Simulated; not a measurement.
# C3H8BrClSi: results and run times by method

C3H8BrClSi has 14 atoms, and is taken here as neutral and with spin multiplicity 3, which need not be its ground state. A run at the CCSD(T)/def2-SVP level (150 basis functions) finished in 3.6 min, on 4 threads of an Arm Neoverse V1. Every run below took under five minutes.

Neighbour distances include: Si–Cl 2.09 Å, Si–C 1.91 Å, C–C 1.51 to 1.52 Å, Br–H 1.87 Å. Single points, computed with an electronic-structure code. Settings: unrestricted. Each run used 4 threads of an Arm Neoverse V1.

| Method | Basis | Energy (hartree) | Correlation energy (hartree) | Wall time | Notes |
| --- | --- | --- | --- | --- | --- |
| MP2 | def2-TZVPP (337 functions) | −3440.24056 | −1.08588 | 80 s | 22 frozen orbitals |
| CCSD(T) | def2-SVP (150 functions) | −3439.41622 | −0.96611 | 3.6 min | 22 frozen orbitals |

No ratio is drawn from the two times, since the runs differ in settings.

The CCSD(T)/def2-SVP run was launched with `dft run input.yaml --threads 4 --pin off --max-ram 7830MiB --events-out events.jsonl --progress --plain --runs-dir runs`.

Times are wall-clock times, each measured once on a host shared with other jobs, which makes it rough. The times of the program are those of a development build of December 2026. Unless noted, its times include a search for a lower state from other starts. The results hold for the settings shown, and need not be converged.
